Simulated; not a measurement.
What HF and r²SCAN cost for InSiHOF2

InSiHOF2 has 6 atoms, and is taken here as neutral and with spin multiplicity 1. A run at the r²SCAN-D4/def2-SVP level (91 basis functions) took 5.4 s, on 1 thread of an Intel Xeon at 2.5 GHz (Skylake/Cascade Lake). Every run below took under ten seconds.

Neighbour distances: In–F 2.08 Å, Si–F 1.59 Å, Si–O 1.50 Å, Si–H 1.43 Å. No bond of normal length joins InF and SiHOF, which come within 2.82 Å. Single points, computed with an electronic-structure code. Hardware for each run: 1 thread of an Intel Xeon at 2.5 GHz (Skylake/Cascade Lake).

Method     Basis                    Energy (hartree)  HOMO–LUMO gap (eV)  Wall time  Notes
r²SCAN-D4  def2-SVP (91 functions)  −754.85677        2.93                5.4 s      no search from other starts; core potential
HF         STO-3G (52 functions)    −6238.86901       –                   2.1 s

No ratio is drawn from the two times, since the runs differ in settings.

The r²SCAN-D4/def2-SVP run was launched with:
    dft run input.yaml --threads 1 --pin off --max-ram 2610MiB --events-out events.jsonl --progress --plain --runs-dir runs

Times are wall-clock times, each measured once on a host shared with other jobs, which makes it rough. The program was a development build of December 2026, and later builds may differ in speed. Unless noted, its times include a search for a lower state from other starts. The results hold for the settings shown, and need not be converged.
